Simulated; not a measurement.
# ScAl3N3 at 2 levels of theory: results, times and hardware

The system is a crystal of composition ScAl3N3. A run at the r²SCAN level (7 atoms, 10×10×6 k mesh) finished in 83 s, on 1 thread of an Arm Neoverse V1. Every run below took under five minutes.

Cell: 7 atoms, space group Cm, edges of 5.418, 5.418 and 5.702 Å, angles of 99.6°, 99.6° and 34.3°, 13.28 Å³ per atom. Single points with forces and stress, run with an electronic-structure code. Settings: a 10×10×6 k mesh; no spin polarisation. Each one ran with 1 thread of an Arm Neoverse V1.
- PBE (plane waves to 420 eV with PAW; also bands on a path, DOS, Bader charges, populations and fields on a grid): 4.7 min; no gap, pressure 0.0 GPa, largest force 0.005 eV/Å
- r²SCAN (plane waves to 500 eV with PAW): 83 s; no gap, pressure −2.5 GPa, largest force 0.194 eV/Å

No cost ratio is given, since the runs differ in settings.

The r²SCAN run was launched with `dft run input.yaml --threads 1 --pin off --max-ram 2560MiB --backend cpu --events-out ev --progress --plain --runs-dir out`.

Times are wall-clock times, each measured once on a host shared with other jobs, which makes it rough. The program was a development build of December 2026, and later builds may differ in speed. Results belong to these settings; their convergence is not shown here.
